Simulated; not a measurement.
# What HF and r²SCAN cost for C2H2OSn

C2H2OSn (SMILES O=C[CH]=[Sn]) has 6 atoms, and is taken here as neutral and with spin multiplicity 1. A run at the r²SCAN-D4/def2-SVP level (78 basis functions) needed 1.1 s, on 2 threads of an Intel Xeon at 2.7 GHz. Every run below took under ten seconds.

Neighbour distances: Sn–C 2.05 Å, C–O 1.21 Å, C–C 1.44 Å, C–H 1.10 to 1.12 Å. Single points, run with an electronic-structure code. Each run used 2 threads of an Intel Xeon at 2.7 GHz.
- r²SCAN-D4 (def2-SVP, 78 functions; no search from other starts; core potential): 1.1 s; energy −366.75108 hartree
- HF (STO-3G, 44 functions): 0.72 s; energy −6112.96596 hartree

No cost ratio is given, since the runs differ in settings.

The r²SCAN-D4/def2-SVP run was launched with `dft run input.yaml --threads 2 --pin off --max-ram 4350MiB --events-out events.jsonl --progress --plain --runs-dir runs`.

Each time is the wall time of a single run on a shared host, where other jobs can slow it. The program was a development build of December 2026, and later builds may differ in speed. Unless noted, its times include a search for a lower state from other starts. Results belong to these settings; their convergence is not shown here.
